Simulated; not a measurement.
# AlCl6 at 2 levels of theory: results, times and hardware

AlCl6 has 7 atoms, and is taken here with a charge of −3 and with spin multiplicity 3, which need not be its ground state. A run at the PBE0-D4/def2-TZVPD level (319 basis functions) took 5.3 min, on 4 threads of an Intel Xeon at 2.5 GHz. Every run below took under ten minutes.

Neighbour distances: Al–Cl 2.44 Å. Single points, computed with an electronic-structure code. Settings: def2-TZVPD (319 functions); unrestricted; no search from other starts. Each run used 4 threads of an Intel Xeon at 2.5 GHz.
- PBE-D4 (started from an earlier run): 2.2 min; energy −3002.58866 hartree
- PBE0-D4: 5.3 min; energy −3002.80040 hartree

No cost ratio is given, since the runs differ in settings. The highest filled level lies above zero in at least one run, where the extra charge is then held only by the finite basis.

The PBE0-D4 run was launched with `dft run in.yaml --threads 4 --pin off --events-out ev --progress --plain --max-ram 4787MiB`.

Each time is the wall time of a single run on a shared host, where other jobs can slow it. The program was a development build of December 2026, and later builds may differ in speed. The results hold for the settings shown, and need not be converged.
